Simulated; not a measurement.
# How long does CCSD(T) take for C2H7FO2Si2?

C2H7FO2Si2 (SMILES O[SiH2]C=C[SiH](O)F) has 14 atoms, and is taken here as neutral and with spin multiplicity 1. A run at the CCSD(T)/def2-TZVPP level (337 basis functions) took 11 s, on one NVIDIA H100 GPU and 2 threads of an AMD EPYC 7R13 (Zen 3). Every run below took under a minute.

Neighbour distances include: Si–F 1.60 Å, Si–O 1.62 to 1.67 Å, Si–C 1.86 Å, C–C 1.34 Å. Single points, run with an electronic-structure code. Each run used one NVIDIA H100 GPU and 2 threads of an AMD EPYC 7R13 (Zen 3).

| Method | Basis | Energy (hartree) | Correlation energy (hartree) | HOMO–LUMO gap (eV) | Dipole (D) | Wall time | Notes |
| --- | --- | --- | --- | --- | --- | --- | --- |
| PBE-D4 | def2-TZVPP (337 functions) | −909.36293 | – | 4.63 | 3.24 | 2.7 s | also forces |
| r²SCAN-D4 | def2-TZVPP (337 functions) | −909.80957 | – | 5.09 | 3.30 | 2.4 s | also forces |
| B3LYP-D4 | def2-TZVPP (337 functions) | −910.08849 | – | 6.47 | 3.38 | 2.7 s | also forces |
| PBE0-D4 | def2-TZVPP (337 functions) | −909.42956 | – | 6.89 | – | 2.2 s |  |
| ωB97X-V | def2-TZVPP (337 functions) | −909.82046 | – | 11.40 | – | 4.2 s |  |
| B2PLYP | def2-TZVPP (337 functions) | −909.56341 | – | – | – | 3.6 s | 15 frozen orbitals |
| MP2 | def2-QZVPP (635 functions) | −908.60127 | −1.39286 | – | – | 6.5 s | 15 frozen orbitals |
| CCSD(T) | def2-TZVPP (337 functions) | −908.55625 | −1.38197 | – | – | 11 s | 15 frozen orbitals |

No ratio to PBE-D4/def2-TZVPP is drawn for the higher levels, because of different settings or a GPU on a shared host.

The CCSD(T)/def2-TZVPP run was launched with `dft run in.yaml --threads 2 --pin off --events-out ev --progress --plain --max-ram 22528MiB --backend cuda --devices 0, --max-vram 18GiB`.

Times are wall-clock times, each measured once on a host shared with other jobs, which makes it rough. Other jobs may have used the GPU too. The times of the program are those of a development build of December 2026. Unless noted, its times include a search for a lower state from other starts. The results hold for the settings shown, and need not be converged.
